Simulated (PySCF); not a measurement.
# How long does PBE0 take for C5H3NSSe?

C5H3NSSe (SMILES N#Cc1csc([SeH])c1) has 11 atoms, and is taken here as neutral and with spin multiplicity 1. An NMR calculation at the PBE0/pcSseg-1 level (182 basis functions) finished in 24 s in PySCF, on 1 thread of an Arm Neoverse V2. Every run below took under a minute.

Neighbour distances include: C–Se 1.90 Å, C–S 1.71 to 1.74 Å, C–N 1.15 Å, C–C 1.36 to 1.42 Å. NMR calculations, computed with PySCF 2.14.0 (with in-house routines). Settings: pcSseg-1 (182 functions); density fitting. Each one ran with 1 thread of an Arm Neoverse V2.

| Method | Mean C shielding (ppm) | Mean H shielding (ppm) | HOMO–LUMO gap (eV) | Wall time | Notes |
| --- | --- | --- | --- | --- | --- |
| BHandHLYP | 49.8 | 25.08 | 6.85 | 25 s | continuum solvent, dimethylsulfoxide |
| PBE0 | 55.2 | 25.51 | 5.13 | 24 s |  |

No ratio is drawn from the two times, since the runs differ in settings.

Each time is the wall time of a single run on a host shared with other jobs, which makes it rough. The results hold for the settings shown, and need not be converged.
